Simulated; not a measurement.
# CH3Si3: results and run times by method

CH3Si3 (SMILES [SiH3]C1=[Si]=[Si-]1) has 7 atoms, and is taken here with a charge of −1 and with spin multiplicity 3, which need not be its ground state. A run at the PBE0/def2-TZVPD level (193 basis functions) needed 68 s, on 2 threads of an Arm Neoverse N1. Every run below took under five minutes.

Neighbour distances: Si–Si 2.34 Å, Si–C 1.82 to 1.83 Å, Si–H 1.51 Å. Single point, computed with an electronic-structure code. Settings: def2-TZVPD (193 functions); unrestricted. PBE0 took 68 s on 2 threads of an Arm Neoverse N1. Result: energy −907.93467 hartree.

Another geometry was used too. Neighbour distances: Si–Si 2.26 Å, Si–C 1.79 to 1.87 Å, Si–H 1.52 to 1.53 Å. Single point, computed with an electronic-structure code. Settings: def2-SVPD (116 functions); unrestricted; no search from other starts. r²SCAN-D4 took 10 s on 2 threads of an Arm Neoverse N1. Result: energy −907.90786 hartree.

The highest filled level lies above zero in at least one run, where the extra charge is then held only by the finite basis.

The PBE0/def2-TZVPD run was launched with `dft run input.yaml --threads 2 --pin off --max-ram 4350MiB --events-out events.jsonl --progress --plain --runs-dir runs`.

Each time is the wall time of a single run on a shared host, where other jobs can slow it. The times of the program are those of a development build of December 2026. Unless noted, its times include a search for a lower state from other starts. Results belong to these settings; their convergence is not shown here.
